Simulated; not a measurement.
What PBEsol and HSE06 cost for NiSi23O48

The system is a supercell of composition NiSi23O48 with a charge of +1 per cell. A run at the HSE06 level (72 atoms, 1×1×1 shifted k mesh) finished in 40 s, on one NVIDIA GB200 GPU and 8 threads of an Arm Neoverse V2.

Cell: 72 atoms, edges of 9.902, 9.902 and 10.886 Å, angles of 90°, 90° and 120°, 12.84 Å³ per atom. Single point with forces, populations and analysis of states, run with an electronic-structure code. Settings: plane waves to 420 eV with PAW; a 1×1×1 shifted k mesh; spin-polarised; symmetry off. HSE06 took 40 s on one NVIDIA GB200 GPU and 8 threads of an Arm Neoverse V2. Result: gap 1.11 eV, largest force 1.045 eV/Å, net moment 3.00 μB.

The forces show that the atoms are well away from equilibrium.

Starting cell: 72 atoms, edges of 9.902, 9.902 and 10.886 Å, angles of 90°, 90° and 120°, 12.84 Å³ per atom. Its atoms' positions may differ from those above. Relaxation of the atoms, run with an electronic-structure code. Further output: populations. Settings: plane waves to 420 eV with PAW; a 1×1×1 shifted k mesh; spin-polarised; symmetry off. PBEsol took 8.5 s on one NVIDIA GB200 GPU and 8 threads of an Arm Neoverse V2. Result: gap 0.28 eV, net moment 3.00 μB.

The HSE06 run was launched with:
    dft run in.yaml --threads 8 --pin off --max-ram 118750MiB --runs-dir r --events-out ev --progress --plain --backend cuda --devices 0, --max-vram 170GiB

Each time is the wall time of a single run on a shared host, where other jobs can slow it. Other jobs may have used the GPU too. The times of the program are those of a development build of December 2026. With spin, its times can include a search for a lower state. Gaps lie between the cell's highest filled and lowest empty level on the k mesh. The 1×1×1 mesh is coarse, and a denser one would cost more. Results belong to these settings; their convergence is not shown here.
